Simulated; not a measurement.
Li4F4: results and run times by method

Li4F4 has 8 atoms, and is taken here with a charge of −1 and with spin multiplicity 2. A run at the PBE0-D4/def2-TZVPD level (228 basis functions) finished in 14 s, on 4 threads of an Arm Neoverse V2, building on an earlier run. Every run below took under a minute.

Neighbour distances: Li–F 1.69 Å, Li–Li 3.04 Å. Single points, computed with an electronic-structure code. Settings: def2-TZVPD (228 functions); unrestricted; no search from other starts; started from an earlier run. Each run used 4 threads of an Arm Neoverse V2.

Method     Energy (hartree)  Wall time
PBE-D4     −429.65542        9.0 s
r²SCAN-D4  −429.93271        19 s
PBE0-D4    −429.65989        14 s

No ratio to PBE-D4 is drawn for r²SCAN-D4 or PBE0-D4, because of a start from an earlier run. The highest filled level lies above zero in at least one run, where the extra charge is then held only by the finite basis.

The PBE0-D4 run was launched with:
    dft run in.yaml --threads 4 --pin off --events-out ev --progress --plain --max-ram 3916MiB

Each time is the wall time of a single run on a shared host, where other jobs can slow it. The times of the program are those of a development build of December 2026. The results hold for the settings shown, and need not be converged.
